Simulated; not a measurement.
# What HF and r²SCAN cost for CH2AlClSi

CH2AlClSi (SMILES [AlH2][C]#[Si]Cl) has 6 atoms, and is taken here as neutral and with spin multiplicity 1. A run at the r²SCAN-D4/def2-SVP level (78 basis functions) took 1.4 s, on 1 thread of an Intel Xeon Platinum 8488C (Sapphire Rapids).

Neighbour distances: Si–Cl 1.98 Å, Si–C 1.70 Å, Al–C 1.92 Å, Al–H 1.56 Å. Single points, computed with an electronic-structure code. Hardware for each run: 1 thread of an Intel Xeon Platinum 8488C (Sapphire Rapids).
- r²SCAN-D4 (def2-SVP, 78 functions; no search from other starts): 1.4 s; energy −1030.86697 hartree
- HF (STO-3G, 34 functions): 0.18 s; energy −1017.55325 hartree

No cost ratio is given, since the runs differ in settings.

The r²SCAN-D4/def2-SVP run was launched with `dft run input.yaml --threads 1 --pin off --max-ram 2610MiB --events-out events.jsonl --progress --plain --runs-dir runs`.

Times are wall-clock times, each measured once on a host shared with other jobs, which makes it rough. The program was a development build of December 2026, and later builds may differ in speed. Unless noted, its times include a search for a lower state from other starts. Results belong to these settings; their convergence is not shown here.
